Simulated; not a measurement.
# Timings for SiNH2OCl: HF and r²SCAN

SiNH2OCl (SMILES Cl.N=[Si]=O) has 6 atoms, and is taken here as neutral and with spin multiplicity 1. A run at the r²SCAN-D4/def2-SVP level (74 basis functions) needed 3.6 s, on 1 thread of an Intel Xeon at 2.5 GHz (Skylake/Cascade Lake).

Neighbour distances: Si–O 1.49 Å, Si–N 1.61 Å, Cl–H 1.32 Å, N–H 1.01 Å. No bond of normal length joins HCl and SiNHO, which come within 1.68 Å. Single points, run with an electronic-structure code. Each run used 1 thread of an Intel Xeon at 2.5 GHz (Skylake/Cascade Lake).
- r²SCAN-D4 (def2-SVP, 74 functions; no search from other starts): 3.6 s; energy −880.38016 hartree
- HF (STO-3G, 30 functions): 0.81 s; energy −868.75475 hartree

No ratio is drawn from the two times, since the runs differ in settings.

The r²SCAN-D4/def2-SVP run was launched with `dft run input.yaml --threads 1 --pin off --max-ram 2610MiB --events-out events.jsonl --progress --plain --runs-dir runs`.

Each time is the wall time of a single run on a shared host, where other jobs can slow it. The program was a development build of December 2026, and later builds may differ in speed. Unless noted, its times include a search for a lower state from other starts. Results belong to these settings; their convergence is not shown here.
